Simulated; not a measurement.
# The cost of calculations on CH3GeLiSn

CH3GeLiSn has 7 atoms, and is taken here as neutral and with spin multiplicity 1. A run at the r²SCAN-D4/def2-SVP level (96 basis functions) needed 2.5 s, on 2 threads of an Arm Neoverse V1. Every run below took under ten seconds.

Neighbour distances include: Sn–Ge 2.65 Å, Sn–C 2.30 Å, Li–Sn 2.74 Å, Ge–C 1.97 Å. Single points, computed with an electronic-structure code. Hardware for each run: 2 threads of an Arm Neoverse V1.
- r²SCAN-D4 (def2-SVP, 96 functions; no search from other starts; core potential): 2.5 s; energy −2338.42590 hartree
- HF (STO-3G, 58 functions): 0.68 s; energy −8061.43529 hartree

No cost ratio is given, since the runs differ in settings.

The r²SCAN-D4/def2-SVP run was launched with `dft run input.yaml --threads 2 --pin off --max-ram 4350MiB --events-out events.jsonl --progress --plain --runs-dir runs`.

Each time is the wall time of a single run on a host shared with other jobs, which makes it rough. The program was a development build of December 2026, and later builds may differ in speed. Unless noted, its times include a search for a lower state from other starts. The results hold for the settings shown, and need not be converged.
